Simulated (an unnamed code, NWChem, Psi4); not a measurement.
What PBE and CCSD(T) cost for CH4NSi

CH4NSi (SMILES [CH2]N=[SiH2]) has 7 atoms, and is taken here as neutral and with spin multiplicity 2. A run at the CCSD(T)/def2-TZVPP level (160 basis functions) needed 78 s in the unnamed code, on 2 threads of an Arm Neoverse V1.

Neighbour distances: Si–N 1.72 Å, C–N 1.26 Å, Si–H 1.48 to 1.50 Å, C–H 1.10 Å. Single points, computed with the unnamed code. Settings: def2-TZVPP (160 functions); unrestricted. Hardware for each run: 2 threads of an Arm Neoverse V1.

Method     Energy (hartree)  Correlation energy (hartree)  Wall time  Notes
PBE-D4     −384.46727        –                             3.1 s
r²SCAN-D4  −384.65291        –                             6.5 s
B3LYP-D4   −384.76756        –                             3.5 s
PBE0-D4    −384.49907        –                             3.7 s
ωB97M-V    −384.66438        –                             13 s
CCSD(T)    −384.08869        −0.51348                      78 s       7 frozen orbitals

No ratio to PBE-D4 is drawn for the higher levels, because of different settings or searches for a lower state.

Another geometry was used too. Neighbour distances: Si–N 1.64 Å, C–N 1.30 Å, Si–H 1.45 to 1.46 Å, C–H 1.08 Å. Single points, computed with the unnamed code. Hardware for each run: 1 thread of an Arm Neoverse V2.

Method  Basis                    Energy (hartree)  Correlation energy (hartree)  Dipole (D)  Wall time  Notes
BLYP    def2-SVP (66 functions)  −384.47254        –                             1.09        6.3 s      unrestricted; also forces
HF      def2-SVP (66 functions)  −383.34381        –                             1.49        2.5 s      unrestricted; also forces
RPA@HF  pc-2 (150 functions)     −384.20696        −0.66760                      –           7.2 s      no frozen orbitals; restricted open-shell

No ratio to BLYP/def2-SVP is drawn for RPA@HF/pc-2, since the runs differ in settings. ⟨S²⟩ of the unrestricted determinant reaches 0.96, against 0.75 for a pure spin state.

The geometry is the same as just above. Single points, run with NWChem 7.3.0. Settings: unrestricted. Each one ran with 1 thread of an Intel Xeon Platinum 8259CL (Cascade Lake).

Method  Basis                   Energy (hartree)  Dipole (D)  Notes
BLYP    pcseg-1 (66 functions)  −384.61503        1.27        also forces
B3LYP   6-31G* (54 functions)   −384.67437        1.30        also forces
B2PLYP  6-31+G* (66 functions)  −384.41734        –           7 frozen orbitals

No ratio to BLYP/pcseg-1 is drawn for B3LYP/6-31G* or B2PLYP/6-31+G*, since the runs differ in settings.

The geometry is the same as just above. Single points, computed with Psi4 1.11. Settings: unrestricted.

Method   Basis                    Energy (hartree)  Correlation energy (hartree)  Dipole (D)  Hardware                                               Notes
BLYP     def2-SVP (66 functions)  −384.47254        –                             1.09        1 thread, AMD EPYC 7R43 (Zen 3)                        also forces
TPSSh    pcseg-2 (150 functions)  −384.75435        –                             1.29        1 thread, Intel Xeon Platinum 8488C (Sapphire Rapids)  also forces
CCSD(T)  pcseg-0 (39 functions)   −383.11562        −0.27474                      –           1 thread, AMD EPYC 9R45 (Zen 5)                        7 frozen orbitals

No ratio to BLYP/def2-SVP is drawn for TPSSh/pcseg-2 or CCSD(T)/pcseg-0, since the runs differ in hardware and settings. ⟨S²⟩ of the unrestricted determinant reaches 0.97, against 0.75 for a pure spin state. The T1 diagnostic reaches 0.049, so coupled cluster is less dependable here than usual. A busy host probably lengthened the run of CCSD(T)/pcseg-0.

The CCSD(T)/def2-TZVPP run was launched with:
    dft run in.yaml --threads 2 --pin off --events-out ev --progress --plain --max-ram 4352MiB

Each time is the wall time of a single run on a shared host, where other jobs can slow it. The unnamed code was a development build of December 2026, and later builds may differ in speed. Unless noted, its times include a search for a lower state from other starts. Results belong to these settings; their convergence is not shown here.
